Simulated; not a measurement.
# CH6NNaOSi at 2 levels of theory: results, times and hardware

CH6NNaOSi has 11 atoms, and is taken here as neutral and with spin multiplicity 3, which need not be its ground state. A run at the PBE0/def2-TZVPD level (246 basis functions) needed 51 s, on 2 threads of an Arm Neoverse V1.

Neighbour distances include: Na–Si 2.81 Å, Si–O 1.60 Å, Si–N 1.84 Å, Si–C 1.88 Å. Single point, computed with an electronic-structure code. Settings: def2-TZVPD (246 functions); unrestricted. PBE0 took 51 s on 2 threads of an Arm Neoverse V1. Result: energy −623.10661 hartree.

Another geometry was used too. Neighbour distances include: Na–Si 2.72 Å, Si–O 1.56 Å, Si–N 1.80 Å, Si–C 1.90 Å. Single point, computed with an electronic-structure code. Settings: def2-SVP (105 functions); unrestricted; no search from other starts. r²SCAN-D4 took 6.0 s on 2 threads of an Arm Neoverse V1. Result: energy −622.99201 hartree.

The PBE0/def2-TZVPD run was launched with `dft run input.yaml --threads 2 --pin off --max-ram 4350MiB --events-out events.jsonl --progress --plain --runs-dir runs`.

Each time is the wall time of a single run on a shared host, where other jobs can slow it. The times of the program are those of a development build of December 2026. Unless noted, its times include a search for a lower state from other starts. The results hold for the settings shown, and need not be converged.
